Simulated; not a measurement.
# How long does PBE0 take for Ga2Te2?

Ga2Te2 has 4 atoms, and is taken here with a charge of −1 and with spin multiplicity 2. A run at the PBE0-D4/def2-TZVPD level (226 basis functions) finished in 23 s, on 4 threads of an Intel Xeon 6975P-C (Granite Rapids). Every run below took under a minute.

Neighbour distances: Te–Te 2.81 Å, Ga–Te 2.87 Å. Single points, computed with an electronic-structure code. Settings: def2-TZVPD (226 functions); unrestricted; no search from other starts; core potential. Each run used 4 threads of an Intel Xeon 6975P-C (Granite Rapids).

| Method | Energy (hartree) | Wall time | Notes |
| --- | --- | --- | --- |
| PBE-D4 | −4385.35506 | 6.0 s | started from an earlier run |
| r²SCAN-D4 | −4386.11659 | 16 s | started from an earlier run |
| PBE0-D4 | −4385.45464 | 23 s |  |

No ratio to PBE-D4 is drawn for r²SCAN-D4 or PBE0-D4, because of different settings or a start from an earlier run. The highest filled level lies above zero in at least one run, where the extra charge is then held only by the finite basis.

The PBE0-D4 run was launched with `dft run in.yaml --threads 4 --pin off --events-out ev --progress --plain --max-ram 4787MiB`.

Each time is the wall time of a single run on a host shared with other jobs, which makes it rough. The times of the program are those of a development build of December 2026. The results hold for the settings shown, and need not be converged.
